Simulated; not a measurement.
# What LDA and CCSD(T) cost for C6H14O

C6H14O (SMILES CCCOCCC) has 21 atoms, and is taken here as neutral and with spin multiplicity 1. A run at the CCSD(T)/def2-TZVPP level (413 basis functions) needed 29 s, on one NVIDIA H100 GPU and 2 threads of an AMD EPYC 7R13 (Zen 3). Every run below took under a minute.

Neighbour distances: C–O 1.40 to 1.41 Å, C–C 1.51 to 1.52 Å, C–H 1.09 to 1.10 Å. Single points, computed with an electronic-structure code. Hardware for each run: one NVIDIA H100 GPU and 2 threads of an AMD EPYC 7R13 (Zen 3).

| Method | Basis | Energy (hartree) | Correlation energy (hartree) | HOMO–LUMO gap (eV) | Dipole (D) | Wall time | Notes |
| --- | --- | --- | --- | --- | --- | --- | --- |
| LDA | def2-TZVPP (413 functions) | −309.60438 | – | 6.10 | – | 6.0 s |  |
| revPBE-D4 | def2-TZVPP (413 functions) | −312.34749 | – | 6.16 | – | 4.2 s |  |
| B97M-V | def2-TZVPP (413 functions) | −312.38799 | – | 6.78 | – | 5.5 s |  |
| r²SCAN-D4 | def2-TZVPP (413 functions) | −312.21708 | – | 7.19 | 1.05 | 3.5 s | also forces |
| CAM-B3LYP-D4 | def2-TZVPP (413 functions) | −312.25231 | – | 10.67 | – | 7.0 s |  |
| HSE06-D4 | def2-TZVPP (413 functions) | −312.02015 | – | 7.70 | – | 8.0 s |  |
| PBE0-D4 | def2-TZVPP (413 functions) | −312.03983 | – | 8.48 | – | 3.9 s |  |
| B2PLYP | def2-TZVPP (413 functions) | −312.12129 | – | – | – | 7.5 s | 7 frozen orbitals |
| MP2 | def2-QZVPP (819 functions) | −311.72526 | −1.37598 | – | – | 6.5 s | 7 frozen orbitals |
| RPA@PBE | def2-TZVPP (413 functions) | −312.41443 | −2.14963 | – | – | 4.7 s | 7 frozen orbitals |
| CCSD(T) | def2-TZVPP (413 functions) | −311.74956 | −1.41508 | – | – | 29 s | 7 frozen orbitals |

No ratio to LDA/def2-TZVPP is drawn for the higher levels, because of different settings or a GPU on a shared host.

The CCSD(T)/def2-TZVPP run was launched with `dft run in.yaml --threads 2 --pin off --events-out ev --progress --plain --max-ram 32768MiB --backend cuda --devices 0, --max-vram 18GiB`.

Times are wall-clock times, each measured once on a host shared with other jobs, which makes it rough. Other jobs may have used the GPU too. The times of the program are those of a development build of December 2026. Unless noted, its times include a search for a lower state from other starts. Results belong to these settings; their convergence is not shown here.
